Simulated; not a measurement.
# The cost of calculations on SnSiNH7O

SnSiNH7O (SMILES N[SiH2][SnH2][OH]) has 11 atoms, and is taken here as neutral and with spin multiplicity 3, which need not be its ground state. A run at the B97/def2-TZVP level (191 basis functions) finished in 1.7 min, on 4 threads of an Arm Neoverse V1.

Neighbour distances include: Sn–Si 2.56 Å, Sn–O 1.99 Å, Si–N 1.71 Å, Sn–H 1.71 Å. Single points, computed with an electronic-structure code. Settings: core potential. Each run used 4 threads of an Arm Neoverse V1.
- BLYP (def2-mTZVP, 122 functions; restricted open-shell): 18 s; energy −637.77202 hartree
- B97 (def2-TZVP, 191 functions; unrestricted; also forces): 1.7 min; energy −637.82684 hartree, dipole 1.72 D

No cost ratio is given, since the runs differ in settings.

The B97/def2-TZVP run was launched with `dft run in.yaml --threads 4 --pin off --events-out ev --progress --plain --max-ram 10444MiB`.

Each time is the wall time of a single run on a shared host, where other jobs can slow it. The program was a development build of December 2026, and later builds may differ in speed. Unless noted, its times include a search for a lower state from other starts. Results belong to these settings; their convergence is not shown here.
